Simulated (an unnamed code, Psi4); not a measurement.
# Mg2O2 at 6 levels of theory: results, times and hardware

Mg2O2 has 4 atoms, and is taken here with a charge of +1 and with spin multiplicity 2. A run at the CCSD(T)/def2-TZVPP level (126 basis functions) needed 58 s in the unnamed code, on 4 threads of an Arm Neoverse V2, building on an earlier run.

Neighbour distances: Mg–Mg 2.39 Å, Mg–O 1.86 Å. Single points, computed with the unnamed code. Settings: unrestricted. Each one ran with 4 threads of an Arm Neoverse V2.
- PBE-D4 (def2-TZVP, 126 functions; no search from other starts; started from an earlier run): 2.2 s; energy −550.03657 hartree
- r²SCAN-D4 (def2-TZVP, 126 functions; no search from other starts; started from an earlier run): 5.0 s; energy −550.31636 hartree
- PBE0-D4 (def2-TZVP, 126 functions): 5.5 s; energy −550.05451 hartree
- CCSD(T) (def2-TZVPP, 126 functions; 4 frozen orbitals; no search from other starts; started from an earlier run): 58 s; energy −549.64670 hartree, correlation energy −0.85395 hartree

No ratio to PBE-D4/def2-TZVP is drawn for r²SCAN-D4/def2-TZVP, PBE0-D4/def2-TZVP or CCSD(T)/def2-TZVPP, because of different settings or a start from an earlier run.

Another geometry was used too. Neighbour distances: Mg–Mg 2.55 Å, Mg–O 1.85 Å. Single points, run with Psi4 1.11. Settings: def2-SVPD (88 functions); unrestricted. Each run used 1 thread of an Intel Xeon 6975P-C (Granite Rapids).
- ωB97M-V: 40 s; energy −550.06640 hartree
- B2PLYP (4 frozen orbitals; density fitting for correlation): 12 s; energy −549.79071 hartree

No ratio is drawn from the two times, since the runs differ in settings.

The CCSD(T)/def2-TZVPP run was launched with `dft run in.yaml --threads 4 --pin off --events-out ev --progress --plain --max-ram 3916MiB`.

Times are wall-clock times, each measured once on a shared host, where other jobs can slow it. The times of the unnamed code are those of a development build of December 2026. Unless noted, its times include a search for a lower state from other starts. Results belong to these settings; their convergence is not shown here.
